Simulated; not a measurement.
# GaGeH3F2: results and run times by method

GaGeH3F2 (SMILES [F][Ge+]([F])[GaH3-]) has 7 atoms, and is taken here as neutral and with spin multiplicity 1. A run at the r²SCAN-D4/def2-SVP level (107 basis functions) finished in 2.9 s, on 1 thread of an Intel Xeon at 2.7 GHz. Every run below took under ten seconds.

Neighbour distances: Ga–Ge 2.89 Å, Ge–F 1.80 to 1.81 Å, Ga–H 1.57 Å. Single points, run with an electronic-structure code. Hardware for each run: 1 thread of an Intel Xeon at 2.7 GHz.

| Method | Basis | Energy (hartree) | HOMO–LUMO gap (eV) | Wall time | Notes |
| --- | --- | --- | --- | --- | --- |
| r²SCAN-D4 | def2-SVP (107 functions) | −4202.61578 | 3.56 | 2.9 s | no search from other starts |
| HF | STO-3G (49 functions) | −4150.40837 | – | 0.79 s |  |

No cost ratio is given, since the runs differ in settings.

The r²SCAN-D4/def2-SVP run was launched with `dft run input.yaml --threads 1 --pin off --max-ram 2610MiB --events-out events.jsonl --progress --plain --runs-dir runs`.

Times are wall-clock times, each measured once on a shared host, where other jobs can slow it. The times of the program are those of a development build of December 2026. Unless noted, its times include a search for a lower state from other starts. The results hold for the settings shown, and need not be converged.
